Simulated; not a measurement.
# The cost of calculations on NaNHSF

NaNHSF has 5 atoms, and is taken here as neutral and with spin multiplicity 1. A run at the r²SCAN-D4/def2-SVP level (66 basis functions) finished in 2.3 s, on 1 thread of an Arm Neoverse V1.

Neighbour distances include: Na–S 2.89 Å, N–S 1.56 Å, Na–F 1.79 Å, Na–N 2.22 Å. Single points, run with an electronic-structure code. Hardware for each run: 1 thread of an Arm Neoverse V1.

| Method | Basis | Energy (hartree) | Wall time | Notes |
| --- | --- | --- | --- | --- |
| r²SCAN-D4 | def2-SVP (66 functions) | −715.21750 | 2.3 s | no search from other starts |
| HF | STO-3G (29 functions) | −705.24619 | 0.16 s |  |

No ratio is drawn from the two times, since the runs differ in settings.

The r²SCAN-D4/def2-SVP run was launched with `dft run input.yaml --threads 1 --pin off --max-ram 2610MiB --events-out events.jsonl --progress --plain --runs-dir runs`.

Times are wall-clock times, each measured once on a host shared with other jobs, which makes it rough. The times of the program are those of a development build of December 2026. Unless noted, its times include a search for a lower state from other starts. The results hold for the settings shown, and need not be converged.
